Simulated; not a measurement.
# The cost of calculations on HfNH5O2Cl2

HfNH5O2Cl2 has 11 atoms, and is taken here as neutral and with spin multiplicity 1. A geometry optimisation at the PBE0-D4/def2-SVP level (135 basis functions) finished in 2.5 min, on 4 threads of an Arm Neoverse V1. Every run below took under five minutes.

Neighbour distances at the start include: Hf–Cl 2.37 to 2.49 Å, Hf–O 1.91 Å, Hf–N 2.00 Å, O–H 0.96 to 0.98 Å. No bond of normal length joins HfNH3OCl2 and H2O, which come within 2.57 Å. Geometry optimisation, computed with an electronic-structure code. Settings: def2-SVP (135 functions); core potential. PBE0-D4 took 2.5 min on 4 threads of an Arm Neoverse V1. Result: energy −1175.94392 hartree, dipole 3.41 D.

Neighbour distances at the start include: Hf–Cl 2.38 Å, Hf–O 1.93 Å, Hf–N 2.16 Å, O–H 0.97 to 1.00 Å. No bond of normal length joins HfNH3OCl2 and H2O, which come within 2.26 Å. Geometry optimisation, computed with an electronic-structure code. Settings: def2-SVP (135 functions); core potential. BLYP-D4 took 84 s on 4 threads of an Arm Neoverse V2. Result: energy −1176.40971 hartree, dipole 6.01 D.

The PBE0-D4 run was launched with `dft run input.yaml --threads 4 --pin off --max-ram 5120MiB --backend cpu --events-out ev --progress --plain --runs-dir out`.

Each time is the wall time of a single run on a shared host, where other jobs can slow it. The program was a development build of December 2026, and later builds may differ in speed. Unless noted, its times include a search for a lower state from other starts. The results hold for the settings shown, and need not be converged.
